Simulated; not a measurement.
Timings for TaHO: PBE, CCSDT(Q) and more

TaHO has 3 atoms, and is taken here with a charge of +1 and with spin multiplicity 2. A run at the CCSDT(Q)/def2-SVP level (51 basis functions) took 91 s, on 1 thread of an Arm Neoverse V1. Every run below took under five minutes.

Neighbour distances: Ta–O 1.80 Å, O–H 0.95 Å. Single points, run with an electronic-structure code. Settings: core potential.

Method    Basis                       Energy (hartree)  Correlation energy (hartree)  Wall time  Hardware                                            Notes
PBE       def2-SVP (51 functions)     −132.38231        –                             21 s       1 thread, Arm Neoverse V1                           unrestricted
B97M-V    def2-SVP (51 functions)     −132.39778        –                             56 s       1 thread, Arm Neoverse V1                           unrestricted
r²SCAN    def2-SVP (51 functions)     −132.42469        –                             17 s       1 thread, Arm Neoverse V1                           unrestricted; also forces
HF        def2-SVP (51 functions)     −131.49302        –                             3.3 s      1 thread, Arm Neoverse V1                           unrestricted
B3LYP     def2-SVP (51 functions)     −132.45262        –                             13 s       1 thread, Arm Neoverse V1                           unrestricted
BHLYP     def2-SVP (51 functions)     −132.28120        –                             8.0 s      1 thread, Arm Neoverse V1                           unrestricted
PBE0      def2-SVP (51 functions)     −132.33714        –                             12 s       1 thread, Arm Neoverse V1                           unrestricted; also forces
B2PLYP    def2-SVP (51 functions)     −132.18064        –                             11 s       1 thread, Arm Neoverse V1                           5 frozen orbitals; unrestricted
RPA@PBE   def2-SVP (51 functions)     −131.88412        −0.42457                      26 s       1 thread, Arm Neoverse V1                           5 frozen orbitals; unrestricted
CCSD(T)   def2-SVP (51 functions)     −131.76177        −0.29141                      18 s       1 thread, Arm Neoverse V1                           5 frozen orbitals; restricted open-shell; also forces
CCSD(T)   def2-TZVPP (101 functions)  −131.94024        −0.36154                      9.0 s      1 × NVIDIA H100 + 2 threads, AMD EPYC 7R13 (Zen 3)  5 frozen orbitals; restricted open-shell; also forces
CCSDT(Q)  def2-SVP (51 functions)     −131.76349        −0.29313                      91 s       1 thread, Arm Neoverse V1                           5 frozen orbitals; restricted open-shell

No ratio to PBE/def2-SVP is drawn for the higher levels, because of different hardware or settings or searches for a lower state. ⟨S²⟩ of the unrestricted determinant reaches 1.64, against 0.75 for a pure spin state. CCSDT(Q)/def2-SVP lies 1.72 millihartree below CCSD(T)/def2-SVP.

The CCSDT(Q)/def2-SVP run was launched with:
    dft run in.yaml --threads 1 --pin off --events-out ev --progress --plain --max-ram 2393MiB

Each time is the wall time of a single run on a shared host, where other jobs can slow it. Other jobs may have used the GPU too. The program was a development build of December 2026, and later builds may differ in speed. Unless noted, its times include a search for a lower state from other starts. The results hold for the settings shown, and need not be converged.
